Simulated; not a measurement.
# How long does CCSD(T) take for C2H7OSc?

C2H7OSc (SMILES [CH3][Sc]([CH3])[OH]) has 11 atoms, and is taken here as neutral and with spin multiplicity 3, which need not be its ground state. A run at the CCSD(T)/def2-SVP level (108 basis functions) took 74 s, on 2 threads of an Arm Neoverse V2. Every run below took under five minutes.

Neighbour distances: Sc–O 1.84 Å, Sc–C 2.32 Å, O–H 0.96 Å, C–H 1.10 Å. Single points, run with an electronic-structure code. Settings: unrestricted. Each one ran with 2 threads of an Arm Neoverse V2.
- MP2 (def2-TZVPP, 255 functions; 8 frozen orbitals): 56 s; energy −915.33881 hartree, correlation energy −0.87992 hartree
- CCSD(T) (def2-SVP, 108 functions; 8 frozen orbitals): 74 s; energy −914.93477 hartree, correlation energy −0.76243 hartree

No ratio is drawn from the two times, since the runs differ in settings. The T1 diagnostic reaches 0.062, so coupled cluster is less dependable here than usual.

Another geometry was used too. Neighbour distances: Sc–O 1.84 Å, Sc–C 2.19 Å, O–H 0.96 Å, C–H 1.11 Å. Single point, computed with an electronic-structure code. Settings: def2-TZVPD (225 functions); unrestricted. PBE0 took 22 s on 2 threads of an Arm Neoverse V2. Result: energy −915.97668 hartree.

The CCSD(T)/def2-SVP run was launched with `dft run input.yaml --threads 2 --pin off --max-ram 5220MiB --events-out events.jsonl --progress --plain --runs-dir runs`.

Each time is the wall time of a single run on a shared host, where other jobs can slow it. The program was a development build of December 2026, and later builds may differ in speed. Unless noted, its times include a search for a lower state from other starts. Results belong to these settings; their convergence is not shown here.
